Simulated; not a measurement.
# C5H7N3O at 2 levels of theory: results, times and hardware

C5H7N3O (SMILES NCC=Nc1cnco1) has 16 atoms, and is taken here as neutral and with spin multiplicity 1. A run at the r²SCAN-D4/def2-SVP level (161 basis functions) finished in 2.1 s, on 4 threads of an Arm Neoverse V2. Every run below took under ten seconds.

Neighbour distances include: C–O 1.33 to 1.37 Å, C–N 1.27 to 1.45 Å, C–C 1.37 to 1.50 Å, N–H 1.02 Å. Single points, computed with an electronic-structure code. Each run used 4 threads of an Arm Neoverse V2.

| Method | Basis | Energy (hartree) | Wall time | Notes |
| --- | --- | --- | --- | --- |
| r²SCAN-D4 | def2-SVP (161 functions) | −433.62449 | 2.1 s | no search from other starts |
| HF | STO-3G (52 functions) | −426.09442 | 0.22 s |  |

No ratio is drawn from the two times, since the runs differ in settings.

The r²SCAN-D4/def2-SVP run was launched with `dft run input.yaml --threads 4 --pin off --max-ram 7830MiB --events-out events.jsonl --progress --plain --runs-dir runs`.

Each time is the wall time of a single run on a shared host, where other jobs can slow it. The times of the program are those of a development build of December 2026. Unless noted, its times include a search for a lower state from other starts. The results hold for the settings shown, and need not be converged.
